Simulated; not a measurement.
# The cost of calculations on C4H4BrFO3

C4H4BrFO3 (SMILES O=COC(C=O)C(F)Br) has 13 atoms, and is taken here as neutral and with spin multiplicity 1. A run at the CCSD(T)/def2-SVP level (164 basis functions) finished in 2.1 min, on 4 threads of an Arm Neoverse V1.

Neighbour distances include: C–Br 1.94 Å, C–F 1.35 Å, C–O 1.19 to 1.41 Å, C–C 1.51 to 1.52 Å. Single points, computed with an electronic-structure code. Each run used 4 threads of an Arm Neoverse V1.

| Method | Basis | Energy (hartree) | Correlation energy (hartree) | Wall time | Notes |
| --- | --- | --- | --- | --- | --- |
| MP2 | def2-TZVPP (352 functions) | −3052.27041 | −1.84800 | 21 s | 17 frozen orbitals |
| CCSD(T) | def2-SVP (164 functions) | −3051.09176 | −1.55969 | 2.1 min | 17 frozen orbitals |

No ratio is drawn from the two times, since the runs differ in settings.

Another geometry was used too. Neighbour distances include: C–Br 1.95 Å, C–F 1.35 Å, C–O 1.19 to 1.42 Å, C–C 1.53 to 1.54 Å. Single point, computed with an electronic-structure code. Settings: def2-SVP (164 functions); no search from other starts. r²SCAN-D4 took 2.8 s on 4 threads of an Arm Neoverse V1. Result: energy −3053.55813 hartree.

The CCSD(T)/def2-SVP run was launched with `dft run input.yaml --threads 4 --pin off --max-ram 7830MiB --events-out events.jsonl --progress --plain --runs-dir runs`.

Times are wall-clock times, each measured once on a shared host, where other jobs can slow it. The program was a development build of December 2026, and later builds may differ in speed. Unless noted, its times include a search for a lower state from other starts. The results hold for the settings shown, and need not be converged.
